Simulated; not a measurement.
# NaBe32S32 at 2 levels of theory: results, times and hardware

The system is a supercell of composition NaBe32S32 with a charge of +1 per cell. A run at the HSE06 level (65 atoms, 1×1×1 shifted k mesh) finished in 8.3 s, on one NVIDIA GB200 GPU and 8 threads of an Arm Neoverse V2. Every run below took under ten seconds.

Cell: 65 atoms, edges of 9.676 Å, angles of 90°, 13.94 Å³ per atom. Single point with forces, populations and analysis of states, run with an electronic-structure code. Settings: plane waves to 420 eV with PAW; a 1×1×1 shifted k mesh; no spin polarisation; symmetry off. HSE06 took 8.3 s on one NVIDIA GB200 GPU and 8 threads of an Arm Neoverse V2. Result: largest force 0.082 eV/Å.

At one k point in this cell, the results of HSE06 may be off.

Starting cell: 65 atoms, edges of 9.676 Å, angles of 90°, 13.94 Å³ per atom. Its atoms' positions may differ from those above. Relaxation of the atoms, run with an electronic-structure code. Further output: populations. Settings: plane waves to 420 eV with PAW; a 1×1×1 shifted k mesh; no spin polarisation; symmetry off. PBEsol took 3.6 s on one NVIDIA GB200 GPU and 8 threads of an Arm Neoverse V2. Result: gap 3.72 eV.

The HSE06 run was launched with `dft run in.yaml --threads 8 --pin off --max-ram 118750MiB --runs-dir r --events-out ev --progress --plain --backend cuda --devices 0, --max-vram 170GiB`.

Times are wall-clock times, each measured once on a host shared with other jobs, which makes it rough. Other jobs may have used the GPU too. The program was a development build of December 2026, and later builds may differ in speed. Gaps lie between the cell's highest filled and lowest empty level on the k mesh. Results belong to these settings; their convergence is not shown here.
